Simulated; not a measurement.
# What BLYP and CCSD(T) cost for C2H4SiZn

C2H4SiZn has 8 atoms, and is taken here as neutral and with spin multiplicity 1. A run at the CCSD(T)/def2-TZVPP level (224 basis functions) took 58 s, on 4 threads of an Arm Neoverse V2. Every run below took under a minute.

Neighbour distances: Si–C 1.81 Å, C–C 1.33 Å, Si–H 1.48 Å, C–H 1.08 Å. No bond of normal length joins Zn and C2H4Si, which come within 3.40 Å. Single points, run with an electronic-structure code. Each run used 4 threads of an Arm Neoverse V2.

| Method | Basis | Energy (hartree) | Correlation energy (hartree) | HOMO–LUMO gap (eV) | Dipole (D) | Wall time | Notes |
| --- | --- | --- | --- | --- | --- | --- | --- |
| BLYP-D4 | def2-TZVPP (224 functions) | −2147.53368 | – | 4.14 | – | 1.8 s |  |
| revPBE-D4 | def2-TZVPP (224 functions) | −2147.28549 | – | 4.03 | – | 1.6 s |  |
| B97M-V | def2-TZVPP (224 functions) | −2147.03955 | – | 4.21 | – | 7.0 s |  |
| r²SCAN-D4 | def2-TZVPP (224 functions) | −2147.36730 | – | 4.46 | 0.58 | 3.3 s | also forces |
| BHLYP-D4 | def2-TZVPP (224 functions) | −2147.38094 | – | 7.10 | – | 2.4 s |  |
| HSE06-D4 | def2-TZVPP (224 functions) | −2146.98321 | – | 4.87 | – | 2.5 s |  |
| PBE0-D4 | def2-TZVPP (224 functions) | −2146.99649 | – | 5.65 | – | 2.3 s |  |
| PBE-QIDH | def2-TZVPP (224 functions) | −2146.63761 | – | – | – | 4.0 s | 16 frozen orbitals |
| MP2 | def2-QZVPP (404 functions) | −2145.80623 | −0.99429 | – | – | 12 s | 16 frozen orbitals |
| RPA@PBE | def2-TZVPP (224 functions) | −2146.06590 | −1.37271 | – | – | 4.6 s | 16 frozen orbitals |
| CCSD(T) | def2-TZVPP (224 functions) | −2145.71394 | −0.95455 | – | – | 58 s | 16 frozen orbitals |

With matching settings and hardware, PBE-QIDH/def2-TZVPP took about 2.2 times as long as BLYP-D4/def2-TZVPP, RPA@PBE/def2-TZVPP about 2.6 times and CCSD(T)/def2-TZVPP about 32 times. No ratio to BLYP-D4/def2-TZVPP is drawn for r²SCAN-D4/def2-TZVPP or MP2/def2-QZVPP, since the runs differ in settings.

Times are wall-clock times, each measured once on a host shared with other jobs, which makes it rough. The times of the program are those of a development build of December 2026. Unless noted, its times include a search for a lower state from other starts. The results hold for the settings shown, and need not be converged.
